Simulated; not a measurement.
# How long does CCSD(T) take for CHBMgTe?

CHBMgTe has 5 atoms, and is taken here as neutral and with spin multiplicity 1. A run at the CCSD(T)/def2-TZVPP level (158 basis functions) finished in 72 s, on 2 threads of an Arm Neoverse V2. Every run below took under five minutes.

Neighbour distances include: Mg–Te 2.67 Å, B–Te 2.17 Å, Mg–C 2.10 Å, Mg–B 2.16 Å. Single points, computed with an electronic-structure code. Settings: def2-TZVPP (158 functions); core potential. Each run used 2 threads of an Arm Neoverse V2.
- PBE-D4: 2.8 s; energy −531.42839 hartree
- r²SCAN-D4: 6.0 s; energy −531.68495 hartree
- B3LYP-D4: 3.3 s; energy −531.76063 hartree
- PBE0-D4: 2.9 s; energy −531.46922 hartree, HOMO–LUMO gap 1.97 eV
- ωB97M-V: 11 s; energy −531.57829 hartree
- CCSD(T) (7 frozen orbitals): 72 s; energy −530.64788 hartree, correlation energy −0.92923 hartree

At the same numerical settings on the same kind of machine, r²SCAN-D4 took about 2.2 times as long as PBE-D4, ωB97M-V about 3.8 times and CCSD(T) about 26 times.

The CCSD(T) run was launched with `dft run in.yaml --threads 2 --pin off --events-out ev --progress --plain --max-ram 4352MiB`.

Each time is the wall time of a single run on a shared host, where other jobs can slow it. The times of the program are those of a development build of December 2026. Unless noted, its times include a search for a lower state from other starts. The results hold for the settings shown, and need not be converged.
